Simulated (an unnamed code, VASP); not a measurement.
# The cost of calculations on CrGa2Sb2

The system is a crystal of composition CrGa2Sb2. A relaxation at fixed volume at the r²SCAN level (10 atoms, 8×8×8 k mesh) finished in 17 min in the unnamed code, on 8 threads of an Intel Xeon at 2.5 GHz (Skylake/Cascade Lake).

Starting cell: 10 atoms, space group Ibam, edges of 7.275 Å, angles of 131.2°, 70.9° and 132°, 21.09 Å³ per atom. Relaxation at fixed volume, run with the unnamed code. Further output: populations. Settings: plane waves to 500 eV with PAW; an 8×8×8 k mesh; spin-polarised. r²SCAN took 17 min on 8 threads of an Intel Xeon at 2.5 GHz (Skylake/Cascade Lake). Result: no gap, net moment 4.06 μB.

The cell is the same as at the start above. Single point with forces, stress and populations, run with VASP 6.6.1. Settings: plane waves to 500 eV with PAW (Cr_pv, Ga_d, Sb); a 6×6×6 k mesh; spin-polarised; PBE, with 1 MPI rank on an AMD EPYC (Zen 5). Result: no gap, pressure 0.1 GPa, largest force 0.033 eV/Å, net moment 3.95 μB.

The r²SCAN run was launched with `dft run input.yaml --threads 8 --pin off --max-ram 22528MiB --backend cpu --events-out ev --progress --plain --runs-dir out`.

Each time is the wall time of a single run on a host shared with other jobs, which makes it rough. The unnamed code was a development build of December 2026, and later builds may differ in speed. With spin, its times can include a search for a lower state. Results belong to these settings; their convergence is not shown here.
